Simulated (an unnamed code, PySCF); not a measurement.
# B2H5 at 16 levels of theory: results, times and hardware

B2H5 (SMILES B[BH3-]) has 7 atoms, and is taken here with a charge of −1 and with spin multiplicity 3, which need not be its ground state. A run at the full CI/STO-3G level (15 basis functions) needed 14 s in the unnamed code, on 1 thread of an Arm Neoverse V1.

Neighbour distances: B–B 1.68 Å, B–H 1.20 to 1.24 Å. Single points, computed with the unnamed code. Settings: STO-3G (15 functions); unrestricted. Each one ran with 1 thread of an Arm Neoverse V1.

| Method | Energy (hartree) | Correlation energy (hartree) | Wall time | Notes |
| --- | --- | --- | --- | --- |
| PBE | −51.69301 | – | 1.6 s |  |
| SVWN5 | −51.14585 | – | 0.99 s |  |
| r²SCAN | −51.76102 | – | 4.2 s |  |
| HF | −51.34201 | – | 0.08 s |  |
| HSE06 | −51.70958 | – | 2.2 s |  |
| PBE0 | −51.71503 | – | 1.8 s |  |
| ωB97M-V | −51.74431 | – | 26 s |  |
| B2PLYP | −51.66422 | – | 2.0 s | 2 frozen orbitals |
| MP2 | −51.40977 | −0.06776 | 0.08 s | 2 frozen orbitals |
| RPA@PBE | −51.50109 | −0.17260 | 1.9 s | 2 frozen orbitals |
| CCSD(T) | −51.44312 | −0.10111 | 0.20 s | 2 frozen orbitals |
| CCSDT | −51.44343 | −0.10142 | 0.72 s | 2 frozen orbitals |
| CCSDT(Q) | −51.44341 | −0.10140 | 0.97 s | 2 frozen orbitals |
| CCSDTQ | −51.44339 | −0.10139 | 29 s | 2 frozen orbitals |
| full CI | −51.44335 | – | 14 s | 2 frozen orbitals |

No ratio to PBE is drawn for the higher levels, because of different settings or searches for a lower state. CCSDTQ lies 0.27 millihartree below CCSD(T).

The geometry is the same as above. Single points, computed with PySCF 2.14.0. Settings: STO-3G (15 functions); unrestricted. Each run used 1 thread of an Arm Neoverse V1.

| Method | Energy (hartree) | Correlation energy (hartree) | Notes |
| --- | --- | --- | --- |
| PBE | −51.69301 | – |  |
| r²SCAN | −51.76102 | – |  |
| PBE0 | −51.71503 | – |  |
| B2PLYP | −51.66421 | – | 2 frozen orbitals |
| MP2 | −51.40977 | −0.06776 | 2 frozen orbitals |
| CISD | −51.43786 | −0.09585 | 2 frozen orbitals |
| CCSD(T) | −51.44312 | −0.10111 | 2 frozen orbitals |
| CCSDT | −51.44343 | −0.10142 | 2 frozen orbitals |

The highest filled level lies above zero in at least one run, where the extra charge is then held only by the finite basis. CCSDT lies 0.31 millihartree below CCSD(T).

The full CI run was launched with `dft run molecule.yaml --threads 1 --pin off --max-ram 2610MiB --events-out events.jsonl --progress --plain --runs-dir runs`.

Times are wall-clock times, each measured once on a host shared with other jobs, which makes it rough. The times of the unnamed code are those of a development build of December 2026. Unless noted, its times include a search for a lower state from other starts. Results belong to these settings; their convergence is not shown here.
